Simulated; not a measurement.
# C3H10O3: results and run times by method

C3H10O3 has 16 atoms, and is taken here with a charge of +1 and with spin multiplicity 2. A run at the B2PLYP/def2-TZVPP level needed 16 s, on 4 threads of an Arm Neoverse V1. Every run below took under a minute.

Neighbour distances: C–O 1.31 to 1.32 Å, C–C 1.48 Å, O–H 0.96 to 0.98 Å, C–H 1.09 to 1.10 Å. No bond of normal length joins C2H5O, CH3O and H2O, which come within 1.86 Å. Single points, run with an electronic-structure code. Settings: def2-TZVPP; unrestricted. Each one ran with 4 threads of an Arm Neoverse V1.

| Method | Energy (hartree) | Wall time | Notes |
| --- | --- | --- | --- |
| LDA | −343.10388 | 3.1 s |  |
| PBE-D4 | −345.46102 | 5.1 s |  |
| r²SCAN-D4 | −345.67174 | 11 s |  |
| B3LYP-D4 | −345.87449 | 8.8 s |  |
| PBE0-D4 | −345.47060 | 8.8 s |  |
| ωB97M-V | −345.70360 | 24 s |  |
| B2PLYP | −345.58591 | 16 s | 6 frozen orbitals |

No ratio to PBE-D4 is drawn for the higher levels, because of searches for a lower state.

The B2PLYP run was launched with `dft run input.yaml --threads 4 --pin off --max-ram 10240MiB --backend cpu --events-out ev --progress --plain --runs-dir out`.

Times are wall-clock times, each measured once on a host shared with other jobs, which makes it rough. The program was a development build of December 2026, and later builds may differ in speed. Unless noted, its times include a search for a lower state from other starts. Results belong to these settings; their convergence is not shown here.
